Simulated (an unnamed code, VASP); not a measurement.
# RbCl: results and run times by method

The system is a slab of composition RbCl. A run at the HSE06 level (2 atoms, 6×6×1 k mesh) needed 24 s in the unnamed code, on one NVIDIA H100 GPU and 2 threads of an AMD EPYC 7R13 (Zen 3).

Cell: 2 atoms, edges of 5.420, 5.420 and 24.600 Å, angles of 90°, 90° and 120°. Single points with forces, stress and bands on a path, computed with the unnamed code. Settings: a 6×6×1 k mesh; no spin polarisation.

| Method | Basis | Gap (eV) | Wall time | Hardware | Notes |
| --- | --- | --- | --- | --- | --- |
| PBE | PAW, 420 eV | 4.56 | 4.7 s | 2 threads, Arm Neoverse V1 |  |
| r²SCAN | PAW, 500 eV | 5.39 | 10 s | 2 threads, AMD EPYC 7R13 (Zen 3) | also fields on a grid |
| HSE06 | PAW, 420 eV | 5.72 | 24 s | 1 × NVIDIA H100 + 2 threads, AMD EPYC 7R13 (Zen 3) |  |
| PBE0 | PAW, 420 eV | 6.43 | 23 s | 1 × NVIDIA H100 + 2 threads, AMD EPYC 7R13 (Zen 3) |  |

No ratio to PBE is drawn for r²SCAN, HSE06 or PBE0, since the runs differ in hardware or settings. From PBE to HSE06 the gap goes from 4.56 to 5.72 eV.

The cell is the same as above. Single points with forces and stress, run with VASP 6.6.1. Settings: a 6×6×1 k mesh; no spin polarisation. Each one ran with 1 MPI rank on an Intel Xeon.

| Method | Basis | Gap (eV) |
| --- | --- | --- |
| PBE | PAW (Cl, Rb_sv), 400 eV | 4.56 |
| r²SCAN | PAW (Cl, Rb_sv), 440 eV | 5.39 |
| r²SCAN0 | PAW (Cl, Rb_sv), 440 eV | 6.94 |

The starting cell is the same as above. Relaxations of the atoms and part of the cell, computed with the unnamed code. Settings: plane waves to 420 eV with PAW; a 6×6×1 k mesh; no spin polarisation. Each one ran with one NVIDIA H100 GPU and 2 threads of an AMD EPYC 7R13 (Zen 3).

| Method | Gap (eV) | Wall time | Notes |
| --- | --- | --- | --- |
| PBEsol | 4.73 | 4.4 s |  |
| HSE06 | 5.73 | 64 s | also fields on a grid |

No ratio is drawn from the two times, since the runs differ in settings. From PBEsol to HSE06 the gap goes from 4.73 to 5.73 eV.

Each step of the r²SCAN0 run was launched with `mpirun -np 1 vasp_std > vasp.out`.

Each time is the wall time of a single run on a host shared with other jobs, which makes it rough. Other jobs may have used the GPU too. The times of the unnamed code are those of a development build of December 2026. Gaps lie between the cell's highest filled and lowest empty level on the k mesh. Results belong to these settings; their convergence is not shown here.
